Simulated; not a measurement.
# What HF and r²SCAN cost for C6H9F

C6H9F (SMILES CC#CC(F)CC) has 16 atoms, and is taken here as neutral and with spin multiplicity 1. A run at the r²SCAN-D4/def2-SVP level (143 basis functions) finished in 1.8 s, on 4 threads of an Arm Neoverse V1.

Neighbour distances: C–F 1.39 Å, C–C 1.20 to 1.53 Å, C–H 1.09 to 1.10 Å. Single points, run with an electronic-structure code. Each one ran with 4 threads of an Arm Neoverse V1.
- r²SCAN-D4 (def2-SVP, 143 functions; no search from other starts): 1.8 s; energy −333.39374 hartree
- HF (STO-3G, 44 functions): 0.18 s; energy −327.64175 hartree

No cost ratio is given, since the runs differ in settings.

The r²SCAN-D4/def2-SVP run was launched with `dft run input.yaml --threads 4 --pin off --max-ram 7830MiB --events-out events.jsonl --progress --plain --runs-dir runs`.

Times are wall-clock times, each measured once on a shared host, where other jobs can slow it. The program was a development build of December 2026, and later builds may differ in speed. Unless noted, its times include a search for a lower state from other starts. The results hold for the settings shown, and need not be converged.
